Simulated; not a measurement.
# Timings for CaMn2As2: PBE and r²SCAN

The system is a crystal of composition CaMn2As2. A run at the r²SCAN level (5 atoms, 8×8×6 k mesh) took 2.8 min, on 1 thread of an AMD EPYC 9R45 (Zen 5). Every run below took under five minutes.

Starting cell: 5 atoms, space group P4mm, edges of 4.047, 4.047 and 5.961 Å, angles of 90°, 19.53 Å³ per atom. Relaxation of cell and atoms, computed with an electronic-structure code. Further output: populations. Settings: plane waves to 420 eV with PAW; a 4×4×3 k mesh; spin-polarised. PBE took 35 s on 1 thread of an AMD EPYC 9R45 (Zen 5). Result: relaxed volume 23.38 Å³/atom, no gap, net moment 7.59 μB.

Another cell: 5 atoms, space group P4mm, edges of 3.796, 3.796 and 7.156 Å, angles of 90°, 20.62 Å³ per atom. Single point with forces, stress and populations, computed with an electronic-structure code. Settings: plane waves to 500 eV with PAW; an 8×8×6 k mesh; spin-polarised. r²SCAN took 2.8 min on 1 thread of an AMD EPYC 9R45 (Zen 5). Result: no gap, pressure 3.2 GPa, largest force 0.717 eV/Å, net moment 5.32 μB.

The forces show that the atoms are well away from equilibrium.

The r²SCAN run was launched with `dft run input.yaml --threads 1 --pin off --max-ram 2560MiB --backend cpu --events-out ev --progress --plain --runs-dir out`.

Each time is the wall time of a single run on a shared host, where other jobs can slow it. The program was a development build of December 2026, and later builds may differ in speed. With spin, its times can include a search for a lower state. Some runs may not have reached the lowest state. Results belong to these settings; their convergence is not shown here.
